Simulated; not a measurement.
The cost of calculations on CsI2

CsI2 has 3 atoms, and is taken here with a charge of −1 and with spin multiplicity 1. A run at the CCSD(T)/def2-TZVPPD level (157 basis functions) needed 21 s, on 4 threads of an Arm Neoverse V1, building on an earlier run. Every run below took under a minute.

Neighbour distances: Cs–I 3.60 Å. Single points, run with an electronic-structure code. Settings: no search from other starts; core potential; started from an earlier run. Hardware for each run: 4 threads of an Arm Neoverse V1.

Method     Basis                        Energy (hartree)  Correlation energy (hartree)  HOMO–LUMO gap (eV)  Wall time  Notes
LDA        def2-TZVPD (150 functions)   −614.89736        –                             3.17                0.90 s
BLYP-D4    def2-TZVPD (150 functions)   −615.65752        –                             2.92                1.9 s
r²SCAN-D4  def2-TZVPD (150 functions)   −616.04793        –                             3.79                3.0 s
BHLYP-D4   def2-TZVPD (150 functions)   −615.65942        –                             5.64                2.8 s
LC-ωPBE    def2-TZVPD (150 functions)   −615.90479        –                             7.74                1.8 s
PBE0-D4    def2-TZVPD (150 functions)   −615.83149        –                             4.50                2.1 s
B2PLYP     def2-TZVPD (150 functions)   −615.39110        –                             –                   3.7 s      8 frozen orbitals
MP2        def2-TZVPD (150 functions)   −614.52114        −1.11080                      –                   1.5 s      8 frozen orbitals
RPA@PBE    def2-TZVPD (150 functions)   −614.79081        −1.40158                      –                   3.9 s      8 frozen orbitals
CCSD(T)    def2-TZVPPD (157 functions)  −614.53812        −1.12727                      –                   21 s       8 frozen orbitals

No ratio to LDA/def2-TZVPD is drawn for the higher levels, because of different settings or a start from an earlier run.

The CCSD(T)/def2-TZVPPD run was launched with:
    dft run in.yaml --threads 4 --pin off --events-out ev --progress --plain --max-ram 3916MiB

Each time is the wall time of a single run on a shared host, where other jobs can slow it. The times of the program are those of a development build of December 2026. The results hold for the settings shown, and need not be converged.
